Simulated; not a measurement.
# MoSeBr4 at 3 levels of theory: results, times and hardware

MoSeBr4 has 6 atoms, and is taken here with a charge of −1 and with spin multiplicity 2. A run at the PBE0-D4/def2-SVP level (191 basis functions) needed 15 s, on 4 threads of an Intel Xeon at 2.6 GHz. Every run below took under a minute.

Neighbour distances: Mo–Br 2.46 Å, Mo–Se 2.21 Å. Single points, run with an electronic-structure code. Settings: def2-SVP (191 functions); unrestricted; no search from other starts; core potential. Each run used 4 threads of an Intel Xeon at 2.6 GHz.

| Method | Energy (hartree) | Wall time | Notes |
| --- | --- | --- | --- |
| LDA | −12747.43230 | 2.6 s | started from an earlier run |
| PBE-D4 | −12763.32986 | 4.5 s | started from an earlier run |
| PBE0-D4 | −12763.70502 | 15 s |  |

No ratio to PBE-D4 is drawn for PBE0-D4, since the runs differ in settings.

The PBE0-D4 run was launched with `dft run in.yaml --threads 4 --pin off --events-out ev --progress --plain --max-ram 4787MiB`.

Each time is the wall time of a single run on a shared host, where other jobs can slow it. The program was a development build of December 2026, and later builds may differ in speed. Results belong to these settings; their convergence is not shown here.
